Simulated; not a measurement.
# C2H9NSSi2 at 3 levels of theory: results, times and hardware

C2H9NSSi2 (SMILES C=C[SiH](S)N[SiH3]) has 15 atoms, and is taken here as neutral and with spin multiplicity 1. A run at the CCSD(T)/def2-SVP level (141 basis functions) needed 11 s, on 2 threads of an Intel Xeon 6975P-C (Granite Rapids).

Neighbour distances include: Si–S 2.16 Å, Si–N 1.74 to 1.75 Å, Si–C 1.86 Å, C–C 1.34 Å. Single points, computed with an electronic-structure code. Each run used 2 threads of an Intel Xeon 6975P-C (Granite Rapids).

| Method | Basis | Energy (hartree) | Correlation energy (hartree) | Wall time | Notes |
| --- | --- | --- | --- | --- | --- |
| MP2 | def2-TZVPP (345 functions) | −1111.94304 | −0.96080 | 14 s | 18 frozen orbitals |
| CCSD(T) | def2-SVP (141 functions) | −1111.34667 | −0.86738 | 11 s | 18 frozen orbitals |

No cost ratio is given, since the runs differ in settings.

Another geometry was used too. Neighbour distances include: Si–S 2.16 Å, Si–N 1.72 to 1.73 Å, Si–C 1.88 Å, C–C 1.32 Å. Single point, computed with an electronic-structure code. Settings: def2-SVP (141 functions); no search from other starts. r²SCAN-D4 took 1.6 s on 2 threads of an Intel Xeon 6975P-C (Granite Rapids). Result: energy −1113.03591 hartree, HOMO–LUMO gap 5.00 eV.

The CCSD(T)/def2-SVP run was launched with `dft run input.yaml --threads 2 --pin off --max-ram 5220MiB --events-out events.jsonl --progress --plain --runs-dir runs`.

Each time is the wall time of a single run on a shared host, where other jobs can slow it. The times of the program are those of a development build of December 2026. Unless noted, its times include a search for a lower state from other starts. Results belong to these settings; their convergence is not shown here.
